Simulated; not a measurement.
Si2H3O2 at 4 levels of theory: results, times and hardware

Si2H3O2 has 7 atoms, and is taken here as neutral and with spin multiplicity 2. A run at the CCSD(T)/def2-SVP level (79 basis functions) finished in 6.9 s, on 1 thread of an Intel Xeon 6975P-C (Granite Rapids). Every run below took under ten seconds.

Neighbour distances: Si–Si 2.43 Å, Si–O 1.70 to 1.71 Å, Si–H 1.48 to 1.51 Å. Single points, computed with an electronic-structure code. Settings: unrestricted. Each run used 1 thread of an Intel Xeon 6975P-C (Granite Rapids).

Method   Basis                       Energy (hartree)  Correlation energy (hartree)  Dipole (D)  Wall time  Notes
PBE0     def2-TZVPD (193 functions)  −731.01198        –                             0.26        7.8 s      also forces
MP2      def2-TZVPP (188 functions)  −730.22222        −0.68033                      –           4.5 s      12 frozen orbitals
CCSD(T)  def2-SVP (79 functions)     −729.69893        −0.57630                      –           6.9 s      12 frozen orbitals

No ratio to PBE0/def2-TZVPD is drawn for MP2/def2-TZVPP or CCSD(T)/def2-SVP, since the runs differ in settings.

Another geometry was used too. Neighbour distances: Si–Si 2.42 Å, Si–O 1.67 to 1.69 Å, Si–H 1.44 to 1.45 Å. Single point, run with an electronic-structure code. Settings: def2-SVP (79 functions); unrestricted; no search from other starts. r²SCAN-D4 took 1.9 s on 1 thread of an Intel Xeon 6975P-C (Granite Rapids). Result: energy −730.87943 hartree.

The CCSD(T)/def2-SVP run was launched with:
    dft run input.yaml --threads 1 --pin off --max-ram 2610MiB --events-out events.jsonl --progress --plain --runs-dir runs

Each time is the wall time of a single run on a host shared with other jobs, which makes it rough. The times of the program are those of a development build of December 2026. Unless noted, its times include a search for a lower state from other starts. Results belong to these settings; their convergence is not shown here.
